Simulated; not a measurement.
# GaSiH2O: results and run times by method

GaSiH2O has 5 atoms, and is taken here with a charge of +1 and with spin multiplicity 1. A run at the r²SCAN-D4/def2-SVP level (74 basis functions) needed 0.63 s, on 2 threads of an Intel Xeon 6975P-C (Granite Rapids). Every run below took under ten seconds.

Neighbour distances include: Ga–Si 2.80 Å, Ga–O 2.29 Å, Si–O 1.68 Å, Si–H 1.49 Å. Single points, run with an electronic-structure code. Each run used 2 threads of an Intel Xeon 6975P-C (Granite Rapids).
- r²SCAN-D4 (def2-SVP, 74 functions; no search from other starts): 0.63 s; energy −2290.04822 hartree, HOMO–LUMO gap 3.10 eV
- HF (STO-3G, 34 functions): 0.71 s; energy −2261.26287 hartree

No cost ratio is given, since the runs differ in settings.

The r²SCAN-D4/def2-SVP run was launched with `dft run input.yaml --threads 2 --pin off --max-ram 4350MiB --events-out events.jsonl --progress --plain --runs-dir runs`.

Each time is the wall time of a single run on a shared host, where other jobs can slow it. The program was a development build of December 2026, and later builds may differ in speed. Unless noted, its times include a search for a lower state from other starts. The results hold for the settings shown, and need not be converged.
